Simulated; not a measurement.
# What r²SCAN and CCSD(T) cost for CH3AlO2

CH3AlO2 (SMILES [O-][CH][O][AlH2]) has 7 atoms, and is taken here with a charge of −1 and with spin multiplicity 2. A run at the CCSD(T)/def2-SVPD level (114 basis functions) finished in 81 s, on 2 threads of an AMD EPYC (Zen 3).

Neighbour distances: Al–O 1.86 Å, C–O 1.22 to 1.30 Å, Al–H 1.63 to 1.64 Å, C–H 1.12 Å. Single points, run with an electronic-structure code. Settings: unrestricted. Hardware for each run: 2 threads of an AMD EPYC (Zen 3).
- PBE0 (def2-TZVPD, 187 functions; also forces): 14 s; energy −432.62125 hartree
- MP2 (def2-TZVPPD, 216 functions; 8 frozen orbitals): 16 s; energy −432.12055 hartree, correlation energy −0.71235 hartree
- CCSD(T) (def2-SVPD, 114 functions; 8 frozen orbitals): 81 s; energy −431.74504 hartree, correlation energy −0.63710 hartree

No ratio to PBE0/def2-TZVPD is drawn for MP2/def2-TZVPPD or CCSD(T)/def2-SVPD, since the runs differ in settings.

Another geometry was used too. Neighbour distances: Al–O 1.72 Å, C–O 1.23 to 1.30 Å, Al–H 1.62 to 1.65 Å, C–H 1.12 Å. Single point, run with an electronic-structure code. Settings: def2-SVPD (114 functions); unrestricted; no search from other starts. r²SCAN-D4 took 7.5 s on 2 threads of an AMD EPYC (Zen 3). Result: energy −432.51626 hartree.

The CCSD(T)/def2-SVPD run was launched with `dft run input.yaml --threads 2 --pin off --max-ram 4350MiB --events-out events.jsonl --progress --plain --runs-dir runs`.

Each time is the wall time of a single run on a shared host, where other jobs can slow it. The times of the program are those of a development build of December 2026. Unless noted, its times include a search for a lower state from other starts. The results hold for the settings shown, and need not be converged.
